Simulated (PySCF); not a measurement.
# How long does PBE0 take for CH3O3W?

CH3O3W has 8 atoms, and is taken here with a charge of −1 and with spin multiplicity 1. A run at the PBE0 level (103 basis functions) needed 3.5 s in PySCF, on 2 threads of an AMD EPYC 9R45 (Zen 5), building on an earlier run. Every run below took under ten seconds.

Neighbour distances: W–O 1.76 Å, W–C 2.16 Å, C–H 1.10 Å. Single points with forces, run with PySCF 2.14.0. Settings: W def2-SVP with ECP60, O def2-SVP, C def2-SVP, H def2-SVP (103 functions); density fitting; started from an earlier run. Hardware for each run: 2 threads of an AMD EPYC 9R45 (Zen 5).

| Method | Energy (hartree) | HOMO–LUMO gap (eV) | Wall time |
| --- | --- | --- | --- |
| PBE | −332.48046 | 4.82 | 4.3 s |
| M06-L | −332.70933 | 5.28 | 6.3 s |
| CAM-B3LYP | −332.54558 | 9.68 | 4.8 s |
| PBE0 | −332.39492 | 7.25 | 3.5 s |

No ratio to PBE is drawn for M06-L, CAM-B3LYP or PBE0, because of a start from an earlier run.

The PBE0 run was launched with `OMP_NUM_THREADS=2 python run.py`.

Times are wall-clock times, each measured once on a host shared with other jobs, which makes it rough. Results belong to these settings; their convergence is not shown here.
